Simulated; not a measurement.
# How long does r²SCAN take for Au36N?

The system is a supercell of composition Au36N. A run at the r²SCAN level (37 atoms, 2×2×2 k mesh) finished in 4.3 s, on one NVIDIA H100 GPU and 2 threads of an AMD EPYC 7R13 (Zen 3). Every run below took under ten seconds.

Cell: 37 atoms, edges of 8.821, 8.821 and 11.762 Å, angles of 60°, 17.49 Å³ per atom. Single points with forces, run with an electronic-structure code. Settings: a 2×2×2 k mesh; no spin polarisation. Each run used one NVIDIA H100 GPU and 2 threads of an AMD EPYC 7R13 (Zen 3).

| Method | Basis | Gap (eV) | Largest force (eV/Å) | Wall time |
| --- | --- | --- | --- | --- |
| LDA | PAW (an earlier set), 420 eV | none | 0.033 | 3.1 s |
| PBEsol | PAW (an earlier set), 420 eV | none | 0.020 | 4.0 s |
| r²SCAN | PAW (an earlier set), 500 eV | none | 0.096 | 4.3 s |

No ratio to LDA is drawn for r²SCAN, since the runs differ in settings.

Times are wall-clock times, each measured once on a host shared with other jobs, which makes it rough. Other jobs may have used the GPU too. The times of the program are those of a development build of December 2026. The results hold for the settings shown, and need not be converged.
